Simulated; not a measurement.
# Timings for C6H6ClNS: HF and r²SCAN

C6H6ClNS (SMILES Clc1cnsc1C1CC1) has 15 atoms, and is taken here as neutral and with spin multiplicity 1. A run at the r²SCAN-D4/def2-SVP level (164 basis functions) needed 3.3 s, on 4 threads of an Arm Neoverse V1. Every run below took under ten seconds.

Neighbour distances include: C–Cl 1.72 Å, N–S 1.63 Å, C–S 1.73 Å, C–N 1.30 Å. Single points, run with an electronic-structure code. Hardware for each run: 4 threads of an Arm Neoverse V1.
- r²SCAN-D4 (def2-SVP, 164 functions; no search from other starts): 3.3 s; energy −1144.65107 hartree
- HF (STO-3G, 59 functions): 0.32 s; energy −1129.36442 hartree

No cost ratio is given, since the runs differ in settings.

The r²SCAN-D4/def2-SVP run was launched with `dft run input.yaml --threads 4 --pin off --max-ram 7830MiB --events-out events.jsonl --progress --plain --runs-dir runs`.

Times are wall-clock times, each measured once on a host shared with other jobs, which makes it rough. The program was a development build of December 2026, and later builds may differ in speed. Unless noted, its times include a search for a lower state from other starts. The results hold for the settings shown, and need not be converged.
